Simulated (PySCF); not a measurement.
# C5H11F2N: results and run times by method

C5H11F2N (SMILES CCNC(C)C(F)F) has 19 atoms, and is taken here as neutral and with spin multiplicity 1. A TDDFT calculation at the PBE0/def2-SVPD level (254 basis functions) needed 43 s in PySCF, on 1 thread of an Arm Neoverse V2. Every run below took under a minute.

Neighbour distances include: C–F 1.35 to 1.36 Å, C–N 1.45 Å, C–C 1.52 to 1.53 Å, N–H 1.02 Å. TDDFT calculations with polarisability, computed with PySCF 2.14.0 (with in-house routines). Settings: density fitting. Each one ran with 1 thread of an Arm Neoverse V2.
- revPBE (STO-3G, 51 functions; 1 singlet): 6.4 s; lowest singlet excitation 8.93 eV, HOMO–LUMO gap 8.69 eV
- PBE0 (def2-SVPD, 254 functions; 6 singlets and 2 triplets): 43 s; lowest singlet excitation 6.46 eV, HOMO–LUMO gap 7.63 eV

No ratio is drawn from the two times, since the runs differ in settings.

Each time is the wall time of a single run on a host shared with other jobs, which makes it rough. Results belong to these settings; their convergence is not shown here.
